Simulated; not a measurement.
# Timings for LuIn: PBE and r²SCAN

The system is a crystal of composition LuIn. A relaxation of cell and atoms at the r²SCAN level (2 atoms, 16×16×14 k mesh) finished in 3.0 min, on 1 thread of an Intel Xeon 6975P-C (Granite Rapids). Every run below took under five minutes.

Starting cell: 2 atoms, space group P4/mmm, edges of 3.442, 3.442 and 4.162 Å, angles of 90°, 24.65 Å³ per atom. Relaxations of cell and atoms, run with an electronic-structure code. Settings: a 16×16×14 k mesh; no spin polarisation.

| Method | Basis | Relaxed volume (Å³/atom) | Gap (eV) | Wall time | Hardware |
| --- | --- | --- | --- | --- | --- |
| PBE | PAW, 420 eV | 25.17 | none | 1.8 min | 1 thread, Intel Xeon Platinum 8488C (Sapphire Rapids) |
| r²SCAN | PAW, 500 eV | 24.56 | none | 3.0 min | 1 thread, Intel Xeon 6975P-C (Granite Rapids) |

No cost ratio is given, since the runs differ in hardware and settings.

The r²SCAN run was launched with `dft run input.yaml --threads 1 --pin off --max-ram 2560MiB --backend cpu --events-out ev --progress --plain --runs-dir out`.

Each time is the wall time of a single run on a shared host, where other jobs can slow it. The times of the program are those of a development build of December 2026. The results hold for the settings shown, and need not be converged.
